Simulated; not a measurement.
# CH4KNSi at 2 levels of theory: results, times and hardware

CH4KNSi has 8 atoms, and is taken here as neutral and with spin multiplicity 1. A run at the r²SCAN-D4/def2-SVP level (90 basis functions) finished in 0.68 s, on 2 threads of an AMD EPYC 9R45 (Zen 5). Every run below took under ten seconds.

Neighbour distances include: K–Si 3.00 Å, K–N 3.37 Å, Si–N 1.78 Å, Si–C 1.88 Å. Single points, run with an electronic-structure code. Each run used 2 threads of an AMD EPYC 9R45 (Zen 5).

| Method | Basis | Energy (hartree) | Wall time | Notes |
| --- | --- | --- | --- | --- |
| r²SCAN-D4 | def2-SVP (90 functions) | −984.28520 | 0.68 s | no search from other starts |
| HF | STO-3G (36 functions) | −972.09548 | 0.10 s |  |

No cost ratio is given, since the runs differ in settings.

The r²SCAN-D4/def2-SVP run was launched with `dft run input.yaml --threads 2 --pin off --max-ram 4350MiB --events-out events.jsonl --progress --plain --runs-dir runs`.

Each time is the wall time of a single run on a host shared with other jobs, which makes it rough. The times of the program are those of a development build of December 2026. Unless noted, its times include a search for a lower state from other starts. The results hold for the settings shown, and need not be converged.
